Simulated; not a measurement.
The cost of calculations on CHBrO

CHBrO (SMILES Br.[C-]#[O+]) has 4 atoms, and is taken here as neutral and with spin multiplicity 1. A run at the CCSD(T)/def2-TZVPPD level (151 basis functions) finished in 26 s, on 2 threads of an Arm Neoverse V1.

Neighbour distances at the start: C–O 1.12 Å, Br–H 1.43 Å. No bond of normal length joins HBr and CO, which come within 2.34 Å. Geometry optimisations, computed with an electronic-structure code. Settings: def2-TZVPP (124 functions). Hardware for each run: 2 threads of an Intel Xeon at 2.5 GHz (Skylake/Cascade Lake).

Method     Energy (hartree)  Correlation energy (hartree)  Dipole (D)  Wall time  Notes
PBE-D4     −2687.60772       –                             1.83        13 s
r²SCAN-D4  −2688.04282       –                             1.71        20 s
B3LYP-D4   −2688.15632       –                             1.56        20 s
B2PLYP     −2687.66504       –                             –           66 s       11 frozen orbitals
MP2        −2686.43169       −0.64590                      –           57 s       11 frozen orbitals

No ratio to PBE-D4 is drawn for the higher levels, because of different settings or possibly different numbers of steps.

Neighbour distances: C–O 1.12 Å, Br–H 1.43 Å. No bond of normal length joins HBr and CO, which come within 2.34 Å. Single points, computed with an electronic-structure code. Settings: def2-TZVPPD (151 functions). Hardware for each run: 2 threads of an Arm Neoverse V1.

Method   Energy (hartree)  Correlation energy (hartree)  Wall time  Notes
PBE-D4   −2687.60849       –                             1.4 s
CCSD(T)  −2686.47406       −0.68595                      26 s       11 frozen orbitals

With matching settings and hardware, CCSD(T) took about 19 times as long as PBE-D4.

The CCSD(T)/def2-TZVPPD run was launched with:
    dft run in.yaml --threads 2 --pin off --events-out ev --progress --plain --max-ram 5222MiB

Each time is the wall time of a single run on a shared host, where other jobs can slow it. The program was a development build of December 2026, and later builds may differ in speed. Unless noted, its times include a search for a lower state from other starts. The results hold for the settings shown, and need not be converged.
